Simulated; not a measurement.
# C4H2F4O: results and run times by method

C4H2F4O (SMILES O=C=C(F)CC(F)(F)F) has 11 atoms, and is taken here as neutral and with spin multiplicity 1. A run at the r²SCAN-D4/def2-SVP level (136 basis functions) took 1.7 s, on 4 threads of an Arm Neoverse V1. Every run below took under ten seconds.

Neighbour distances: C–F 1.33 to 1.36 Å, C–O 1.16 Å, C–C 1.31 to 1.53 Å, C–H 1.09 Å. Single points, computed with an electronic-structure code. Hardware for each run: 4 threads of an Arm Neoverse V1.

| Method | Basis | Energy (hartree) | Wall time | Notes |
| --- | --- | --- | --- | --- |
| r²SCAN-D4 | def2-SVP (136 functions) | −627.40996 | 1.7 s | no search from other starts |
| HF | STO-3G (47 functions) | −616.70678 | 0.20 s |  |

No ratio is drawn from the two times, since the runs differ in settings.

The r²SCAN-D4/def2-SVP run was launched with `dft run input.yaml --threads 4 --pin off --max-ram 7830MiB --events-out events.jsonl --progress --plain --runs-dir runs`.

Times are wall-clock times, each measured once on a shared host, where other jobs can slow it. The times of the program are those of a development build of December 2026. Unless noted, its times include a search for a lower state from other starts. Results belong to these settings; their convergence is not shown here.
